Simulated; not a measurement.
# CH6AlGaSn at 2 levels of theory: results, times and hardware

CH6AlGaSn has 10 atoms, and is taken here as neutral and with spin multiplicity 1. A run at the r²SCAN-D4/def2-SVP level (120 basis functions) finished in 3.9 s, on 2 threads of an Arm Neoverse V1. Every run below took under ten seconds.

Neighbour distances include: Al–Sn 2.57 Å, Sn–C 2.27 Å, Ga–Al 2.71 Å, Al–H 1.63 to 1.67 Å. No bond of normal length joins CH5AlGaSn and H, which come within 2.22 Å. Single points, computed with an electronic-structure code. Each run used 2 threads of an Arm Neoverse V1.
- r²SCAN-D4 (def2-SVP, 120 functions; no search from other starts; core potential): 3.9 s; energy −2422.89501 hartree
- HF (STO-3G, 65 functions): 5.4 s; energy −8143.84392 hartree

No cost ratio is given, since the runs differ in settings.

The r²SCAN-D4/def2-SVP run was launched with `dft run input.yaml --threads 2 --pin off --max-ram 4350MiB --events-out events.jsonl --progress --plain --runs-dir runs`.

Each time is the wall time of a single run on a shared host, where other jobs can slow it. The program was a development build of December 2026, and later builds may differ in speed. Unless noted, its times include a search for a lower state from other starts. The results hold for the settings shown, and need not be converged.
